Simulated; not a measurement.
# The cost of calculations on Ta4In

The system is a crystal of composition Ta4In. A run at the r²SCAN level (5 atoms, 12×12×12 k mesh) needed 24 s, on 1 thread of an AMD EPYC 9R45 (Zen 5). Every run below took under five minutes.

Cell: 5 atoms, space group I4/mmm, edges of 8.301 Å, angles of 156°, 156° and 34.2°, 18.89 Å³ per atom. Single points with forces and stress, computed with an electronic-structure code. Settings: a 12×12×12 k mesh; no spin polarisation. Hardware for each run: 1 thread of an AMD EPYC 9R45 (Zen 5).
- PBE (plane waves to 420 eV with PAW; also bands on a path, DOS, Bader charges, populations and fields on a grid): 91 s; no gap, pressure 0.0 GPa
- r²SCAN (plane waves to 500 eV with PAW): 24 s; no gap, pressure −2.7 GPa

No cost ratio is given, since the runs differ in settings.

The r²SCAN run was launched with `dft run input.yaml --threads 1 --pin off --max-ram 2560MiB --backend cpu --events-out ev --progress --plain --runs-dir out`.

Times are wall-clock times, each measured once on a host shared with other jobs, which makes it rough. The program was a development build of December 2026, and later builds may differ in speed. The results hold for the settings shown, and need not be converged.
